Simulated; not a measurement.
The cost of calculations on C3H7FN2

C3H7FN2 (SMILES CC(N)=C(N)F) has 13 atoms, and is taken here as neutral and with spin multiplicity 1. A run at the CCSD(T)/def2-TZVPP level (284 basis functions) finished in 4.9 min, on 4 threads of an Arm Neoverse V2. Every run below took under ten minutes.

Neighbour distances include: C–F 1.37 Å, C–N 1.39 to 1.40 Å, C–C 1.33 to 1.49 Å, N–H 1.01 Å. Single points, computed with an electronic-structure code. Hardware for each run: 4 threads of an Arm Neoverse V2.

Method      Basis                       Energy (hartree)  Correlation energy (hartree)  HOMO–LUMO gap (eV)  Dipole (D)  Wall time  Notes
BLYP-D4     def2-TZVPP (284 functions)  −327.92033        –                             4.41                –           2.0 s
revPBE-D4   def2-TZVPP (284 functions)  −327.92909        –                             4.53                –           2.0 s
B97M-V      def2-TZVPP (284 functions)  −327.94784        –                             5.02                –           8.5 s
r²SCAN-D4   def2-TZVPP (284 functions)  −327.82923        –                             5.16                1.41        4.4 s      also forces
HSE06-D4    def2-TZVPP (284 functions)  −327.62821        –                             5.82                –           3.0 s
PBE0-D4     def2-TZVPP (284 functions)  −327.64528        –                             6.59                –           2.6 s
r²SCANh-D4  def2-TZVPP (284 functions)  −327.81230        –                             5.96                –           4.5 s
B2PLYP      def2-TZVPP (284 functions)  −327.75152        –                             –                   –           5.5 s      6 frozen orbitals
MP2         def2-QZVPP (552 functions)  −327.39790        −1.25408                      –                   –           26 s       6 frozen orbitals
RPA@PBE     def2-TZVPP (284 functions)  −327.90736        −1.84267                      –                   –           6.0 s      6 frozen orbitals
CCSD(T)     def2-TZVPP (284 functions)  −327.37827        −1.24930                      –                   –           4.9 min    6 frozen orbitals

With matching settings and hardware, B2PLYP/def2-TZVPP took about 2.7 times as long as BLYP-D4/def2-TZVPP, RPA@PBE/def2-TZVPP about 2.9 times and CCSD(T)/def2-TZVPP about 140 times. No ratio to BLYP-D4/def2-TZVPP is drawn for r²SCAN-D4/def2-TZVPP or MP2/def2-QZVPP, since the runs differ in settings.

The CCSD(T)/def2-TZVPP run was launched with:
    dft run in.yaml --threads 4 --pin off --events-out ev --progress --plain --max-ram 10444MiB

Times are wall-clock times, each measured once on a host shared with other jobs, which makes it rough. The program was a development build of December 2026, and later builds may differ in speed. Unless noted, its times include a search for a lower state from other starts. Results belong to these settings; their convergence is not shown here.
